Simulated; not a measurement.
C3H6BFO at 2 levels of theory: results, times and hardware

C3H6BFO (SMILES BC1COC1F) has 12 atoms, and is taken here as neutral and with spin multiplicity 3, which need not be its ground state. A run at the PBE0/def2-SVPD level (174 basis functions) needed 17 s, on 2 threads of an Intel Xeon Platinum 8375C (Ice Lake). Every run below took under a minute.

Neighbour distances include: C–F 1.37 Å, C–O 1.39 to 1.43 Å, C–C 1.53 to 1.54 Å, B–C 1.56 Å. Single point, computed with an electronic-structure code. Settings: def2-SVPD (174 functions); unrestricted. PBE0 took 17 s on 2 threads of an Intel Xeon Platinum 8375C (Ice Lake). Result: energy −317.03214 hartree.

Another geometry was used too. Neighbour distances include: C–F 1.37 Å, C–O 1.39 to 1.44 Å, C–C 1.54 Å, B–C 1.57 Å. Single point, run with an electronic-structure code. Settings: def2-SVP (114 functions); unrestricted; no search from other starts. r²SCAN-D4 took 3.9 s on 2 threads of an Intel Xeon Platinum 8375C (Ice Lake). Result: energy −317.19559 hartree.

The PBE0/def2-SVPD run was launched with:
    dft run input.yaml --threads 2 --pin off --max-ram 5220MiB --events-out events.jsonl --progress --plain --runs-dir runs

Each time is the wall time of a single run on a host shared with other jobs, which makes it rough. The program was a development build of December 2026, and later builds may differ in speed. Unless noted, its times include a search for a lower state from other starts. The results hold for the settings shown, and need not be converged.
